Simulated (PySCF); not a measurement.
# How long does PBE0 take for C3H7F3Ge2O?

C3H7F3Ge2O (SMILES O=[C]([GeH2][CH2][GeH3])C(F)(F)F) has 16 atoms, and is taken here as neutral and with spin multiplicity 1. An NMR calculation at the PBE0/pcSseg-1 level (236 basis functions) finished in 57 s in PySCF, on 1 thread of an Arm Neoverse V1. Every run below took under five minutes.

Neighbour distances include: Ge–C 1.94 to 2.01 Å, C–F 1.32 to 1.34 Å, C–O 1.20 Å, C–C 1.54 Å. NMR calculations, computed with PySCF 2.14.0 (with in-house routines). Settings: pcSseg-1 (236 functions); density fitting. Each run used 1 thread of an Arm Neoverse V1.

| Method | Mean C shielding (ppm) | Mean H shielding (ppm) | HOMO–LUMO gap (eV) | Wall time | Notes |
| --- | --- | --- | --- | --- | --- |
| CAM-B3LYP | 70.0 | 28.29 | 8.33 | 80 s |  |
| PBE0 | 72.1 | 28.12 | 5.70 | 57 s | continuum solvent, methanol |

No ratio is drawn from the two times, since the runs differ in settings.

Times are wall-clock times, each measured once on a shared host, where other jobs can slow it. The results hold for the settings shown, and need not be converged.
